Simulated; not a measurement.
# GeSiH5SO2: results and run times by method

GeSiH5SO2 (SMILES O[SiH][S][GeH2][OH]) has 10 atoms, and is taken here as neutral and with spin multiplicity 2. A run at the CCSD(T)/def2-TZVPP level (264 basis functions) took 26 s, on one NVIDIA H100 GPU and 2 threads of an AMD EPYC 7R13 (Zen 3). Every run below took under a minute.

Neighbour distances include: Ge–S 2.20 Å, Ge–O 1.80 Å, Si–S 2.16 Å, Si–O 1.64 Å. Single points, computed with an electronic-structure code. Settings: unrestricted.

| Method | Basis | Energy (hartree) | Correlation energy (hartree) | Dipole (D) | Wall time | Hardware | Notes |
| --- | --- | --- | --- | --- | --- | --- | --- |
| PBE-D4 | def2-TZVPP (264 functions) | −2917.53057 | – | 3.09 | 11 s | 2 threads, AMD EPYC 7R13 (Zen 3) | also forces |
| r²SCAN-D4 | def2-TZVPP (264 functions) | −2918.18984 | – | 3.21 | 21 s | 2 threads, AMD EPYC 7R13 (Zen 3) | also forces |
| B3LYP-D4 | def2-TZVPP (264 functions) | −2918.41796 | – | 3.23 | 24 s | 2 threads, AMD EPYC 7R13 (Zen 3) | also forces |
| PBE0-D4 | def2-TZVPP (264 functions) | −2917.64329 | – | – | 21 s | 2 threads, AMD EPYC 7R13 (Zen 3) |  |
| ωB97M-V | def2-TZVPP (264 functions) | −2918.10746 | – | 3.31 | 51 s | 2 threads, AMD EPYC 7R13 (Zen 3) | also forces |
| B2PLYP | def2-TZVPP (264 functions) | −2917.60399 | – | – | 23 s | 2 threads, AMD EPYC 7R13 (Zen 3) | 21 frozen orbitals |
| MP2 | def2-QZVPP (493 functions) | −2916.06822 | −1.34476 | – | 7.5 s | 1 × NVIDIA H100 + 2 threads, AMD EPYC 7R13 (Zen 3) | 21 frozen orbitals |
| CCSD(T) | def2-TZVPP (264 functions) | −2915.74569 | −1.09206 | – | 26 s | 1 × NVIDIA H100 + 2 threads, AMD EPYC 7R13 (Zen 3) | 21 frozen orbitals |

No ratio to PBE-D4/def2-TZVPP is drawn for the higher levels, because of different hardware or settings or searches for a lower state.

Neighbour distances at the start include: Ge–S 2.17 Å, Ge–O 1.79 Å, Si–S 2.20 Å, Si–O 1.61 Å. Geometry optimisation, run with an electronic-structure code. Settings: def2-TZVP (214 functions); unrestricted. PBE0-D4 took 46 s on one NVIDIA H100 GPU and 2 threads of an AMD EPYC 7R13 (Zen 3). Result: energy −2917.63962 hartree, dipole 3.28 D.

The CCSD(T)/def2-TZVPP run was launched with `dft run in.yaml --threads 2 --pin off --events-out ev --progress --plain --max-ram 22528MiB --backend cuda --devices 0, --max-vram 18GiB`.

Each time is the wall time of a single run on a host shared with other jobs, which makes it rough. Other jobs may have used the GPU too. The times of the program are those of a development build of December 2026. Unless noted, its times include a search for a lower state from other starts. Results belong to these settings; their convergence is not shown here.
